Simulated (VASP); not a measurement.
# The cost of calculations on SiC

The system is a crystal of composition SiC. A relaxation of cell and atoms at the r²SCAN level (4 atoms, 6×6×4 k mesh) needed 15 min in VASP, with 1 MPI rank on an Intel Xeon Platinum 8488C (Sapphire Rapids).

Starting cell: 4 atoms, space group P4/nmm, edges of 3.219, 3.219 and 4.068 Å, angles of 90°, 10.54 Å³ per atom. Relaxations of cell and atoms, computed with VASP 6.6.1. Settings: plane waves to 600 eV with PAW (C, Si); a 6×6×4 k mesh; no spin polarisation.

| Method | Relaxed volume (Å³/atom) | Gap (eV) | Wall time | Hardware |
| --- | --- | --- | --- | --- |
| PBE | 11.69 | none | 62 s | 1 MPI rank, Intel Xeon 6975P-C (Granite Rapids) |
| r²SCAN | 11.66 | none | 15 min | 1 MPI rank, Intel Xeon Platinum 8488C (Sapphire Rapids) |

No cost ratio is given, since the runs differ in hardware. The time of r²SCAN includes a first step with PBE, which took 16 s.

Each step of the r²SCAN run was launched with `mpirun -np 1 vasp_std > vasp.out`.

Each time is the wall time of a single run on a shared host, where other jobs can slow it. The results hold for the settings shown, and need not be converged.
